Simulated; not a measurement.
The cost of calculations on Si2HBr

Si2HBr (SMILES [Si]=[SiH]Br) has 4 atoms, and is taken here as neutral and with spin multiplicity 1. A run at the CCSD(T)/def2-TZVPP level (146 basis functions) took 41 s, on 1 thread of an Intel Xeon Platinum 8259CL (Cascade Lake). Every run below took under a minute.

Neighbour distances: Si–Br 2.25 Å, Si–Si 2.21 Å, Si–H 1.49 Å. Single points, run with an electronic-structure code. Hardware for each run: 1 thread of an Intel Xeon Platinum 8259CL (Cascade Lake).

Method   Basis                       Energy (hartree)  Correlation energy (hartree)  HOMO–LUMO gap (eV)  Dipole (D)  Wall time  Notes
PBE0     def2-TZVPD (152 functions)  −3153.15703       –                             2.11                1.17        7.5 s      also forces
CCSD(T)  def2-TZVPP (146 functions)  −3151.35319       −0.53323                      –                   –           41 s       19 frozen orbitals

No ratio is drawn from the two times, since the runs differ in settings.

Another geometry was used too. Neighbour distances: Si–Br 2.38 Å, Si–Si 2.18 Å, Si–H 1.48 Å. Single point, run with an electronic-structure code. Settings: def2-SVP (73 functions); no search from other starts. r²SCAN-D4 took 1.7 s on 1 thread of an Intel Xeon Platinum 8259CL (Cascade Lake). Result: energy −3153.11758 hartree, HOMO–LUMO gap 0.92 eV.

The CCSD(T)/def2-TZVPP run was launched with:
    dft run input.yaml --threads 1 --pin off --max-ram 2610MiB --events-out events.jsonl --progress --plain --runs-dir runs

Each time is the wall time of a single run on a shared host, where other jobs can slow it. The program was a development build of December 2026, and later builds may differ in speed. Unless noted, its times include a search for a lower state from other starts. Results belong to these settings; their convergence is not shown here.
